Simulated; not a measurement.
# Timings for C4H6N2OS: r²SCAN, CCSD(T) and more

C4H6N2OS (SMILES COc1nccn1S) has 14 atoms, and is taken here as neutral and with spin multiplicity 1. A run at the CCSD(T)/def2-SVP level (146 basis functions) finished in 58 s, on 2 threads of an Arm Neoverse V2. Every run below took under a minute.

Neighbour distances include: N–S 1.74 Å, C–O 1.34 to 1.42 Å, C–N 1.31 to 1.39 Å, C–C 1.37 Å. Single points, computed with an electronic-structure code. Hardware for each run: 2 threads of an Arm Neoverse V2.
- MP2 (def2-TZVPP, 343 functions; 12 frozen orbitals): 17 s; energy −737.80093 hartree, correlation energy −1.45225 hartree
- CCSD(T) (def2-SVP, 146 functions; 12 frozen orbitals): 58 s; energy −737.08434 hartree, correlation energy −1.26045 hartree

No ratio is drawn from the two times, since the runs differ in settings.

Another geometry was used too. Neighbour distances include: N–S 1.72 Å, C–O 1.34 to 1.42 Å, C–N 1.30 to 1.38 Å, C–C 1.36 Å. Single point, run with an electronic-structure code. Settings: def2-SVP (146 functions); no search from other starts. r²SCAN-D4 took 3.9 s on 2 threads of an Arm Neoverse V2. Result: energy −738.32475 hartree, HOMO–LUMO gap 4.03 eV.

The CCSD(T)/def2-SVP run was launched with `dft run input.yaml --threads 2 --pin off --max-ram 5220MiB --events-out events.jsonl --progress --plain --runs-dir runs`.

Times are wall-clock times, each measured once on a host shared with other jobs, which makes it rough. The program was a development build of December 2026, and later builds may differ in speed. Unless noted, its times include a search for a lower state from other starts. Results belong to these settings; their convergence is not shown here.
